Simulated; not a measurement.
# In32SnP31 at 2 levels of theory: results, times and hardware

The system is a supercell of composition In32SnP31. A run at the HSE06 level (64 atoms, 1×1×1 shifted k mesh) took 91 s, on one NVIDIA GB300 GPU and 8 threads of an Arm Neoverse V2.

Cell: 64 atoms, edges of 11.756 Å, angles of 90°, 25.39 Å³ per atom. Single point with forces, populations and analysis of states, run with an electronic-structure code. Settings: plane waves to 420 eV with PAW; a 1×1×1 shifted k mesh; spin-polarised; symmetry off. HSE06 took 91 s on one NVIDIA GB300 GPU and 8 threads of an Arm Neoverse V2. Result: largest force 0.230 eV/Å.

At one k point in this cell, the results of HSE06 may be off.

Starting cell: 64 atoms, edges of 11.756 Å, angles of 90°, 25.39 Å³ per atom. Its atoms' positions may differ from those above. Relaxation of the atoms, run with an electronic-structure code. Further output: populations. Settings: plane waves to 420 eV with PAW; a 1×1×1 shifted k mesh; spin-polarised; symmetry off. PBEsol took 13 s on one NVIDIA GB300 GPU and 8 threads of an Arm Neoverse V2. Result: gap 0.10 eV, net moment 1.00 μB.

The HSE06 run was launched with `dft run in.yaml --threads 8 --pin off --max-ram 118750MiB --runs-dir r --events-out ev --progress --plain --backend cuda --devices 0,`.

Each time is the wall time of a single run on a shared host, where other jobs can slow it. Other jobs may have used the GPU too. The times of the program are those of a development build of December 2026. With spin, its times can include a search for a lower state. Gaps lie between the cell's highest filled and lowest empty level on the k mesh. Results belong to these settings; their convergence is not shown here.
